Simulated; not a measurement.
# The cost of calculations on CH5AlSe

CH5AlSe (SMILES [CH3][AlH][SeH]) has 8 atoms, and is taken here as neutral and with spin multiplicity 3, which need not be its ground state. A run at the PBE0/def2-TZVPD level (182 basis functions) took 99 s, on 2 threads of an AMD EPYC (Zen 3). Every run below took under five minutes.

Neighbour distances include: Al–Se 2.32 Å, Al–C 1.95 Å, Se–H 1.47 Å, Al–H 1.59 Å. Single point, computed with an electronic-structure code. Settings: def2-TZVPD (182 functions); unrestricted. PBE0 took 99 s on 2 threads of an AMD EPYC (Zen 3). Result: energy −2684.53782 hartree.

Another geometry was used too. Neighbour distances include: Al–Se 2.32 Å, Al–C 1.98 Å, Se–H 1.44 Å, Al–H 1.54 Å. Single point, run with an electronic-structure code. Settings: def2-SVP (89 functions); unrestricted; no search from other starts. r²SCAN-D4 took 9.7 s on 2 threads of an AMD EPYC (Zen 3). Result: energy −2684.50912 hartree.

The PBE0/def2-TZVPD run was launched with `dft run input.yaml --threads 2 --pin off --max-ram 4350MiB --events-out events.jsonl --progress --plain --runs-dir runs`.

Times are wall-clock times, each measured once on a shared host, where other jobs can slow it. The program was a development build of December 2026, and later builds may differ in speed. Unless noted, its times include a search for a lower state from other starts. Results belong to these settings; their convergence is not shown here.
